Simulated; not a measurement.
# C4H10Zn: results and run times by method

C4H10Zn (SMILES CC[CH2][Zn][CH3]) has 15 atoms, and is taken here as neutral and with spin multiplicity 1. A run at the CCSD(T)/def2-TZVPP level (328 basis functions) took 12 s, on one NVIDIA H100 GPU and 2 threads of an AMD EPYC 7R13 (Zen 3). Every run below took under a minute.

Neighbour distances: Zn–C 1.95 to 1.96 Å, C–C 1.52 to 1.53 Å, C–H 1.09 to 1.10 Å. Single points, run with an electronic-structure code. Each one ran with one NVIDIA H100 GPU and 2 threads of an AMD EPYC 7R13 (Zen 3).

| Method | Basis | Energy (hartree) | Correlation energy (hartree) | HOMO–LUMO gap (eV) | Dipole (D) | Wall time | Notes |
| --- | --- | --- | --- | --- | --- | --- | --- |
| LDA | def2-TZVPP (328 functions) | −1933.47466 | – | 4.87 | – | 4.0 s |  |
| revPBE-D4 | def2-TZVPP (328 functions) | −1937.75258 | – | 4.98 | – | 4.8 s |  |
| B97M-V | def2-TZVPP (328 functions) | −1937.53804 | – | 5.22 | – | 5.5 s |  |
| r²SCAN-D4 | def2-TZVPP (328 functions) | −1937.77607 | – | 5.48 | 0.24 | 3.4 s | also forces |
| CAM-B3LYP-D4 | def2-TZVPP (328 functions) | −1937.91389 | – | 8.84 | – | 10 s |  |
| HSE06-D4 | def2-TZVPP (328 functions) | −1937.43594 | – | 6.03 | – | 4.5 s |  |
| PBE0-D4 | def2-TZVPP (328 functions) | −1937.44875 | – | 6.78 | – | 4.7 s |  |
| B2PLYP | def2-TZVPP (328 functions) | −1937.45186 | – | – | – | 11 s | 13 frozen orbitals |
| MP2 | def2-QZVPP (628 functions) | −1936.49548 | −1.31602 | – | – | 11 s | 13 frozen orbitals |
| RPA@PBE | def2-TZVPP (328 functions) | −1936.92707 | −1.87029 | – | – | 8.0 s | 13 frozen orbitals |
| CCSD(T) | def2-TZVPP (328 functions) | −1936.41154 | −1.28092 | – | – | 12 s | 13 frozen orbitals |

No ratio to LDA/def2-TZVPP is drawn for the higher levels, because of different settings or a GPU on a shared host.

The CCSD(T)/def2-TZVPP run was launched with `dft run in.yaml --threads 2 --pin off --events-out ev --progress --plain --max-ram 32768MiB --backend cuda --devices 0, --max-vram 18GiB`.

Times are wall-clock times, each measured once on a host shared with other jobs, which makes it rough. Other jobs may have used the GPU too. The times of the program are those of a development build of December 2026. Unless noted, its times include a search for a lower state from other starts. Results belong to these settings; their convergence is not shown here.
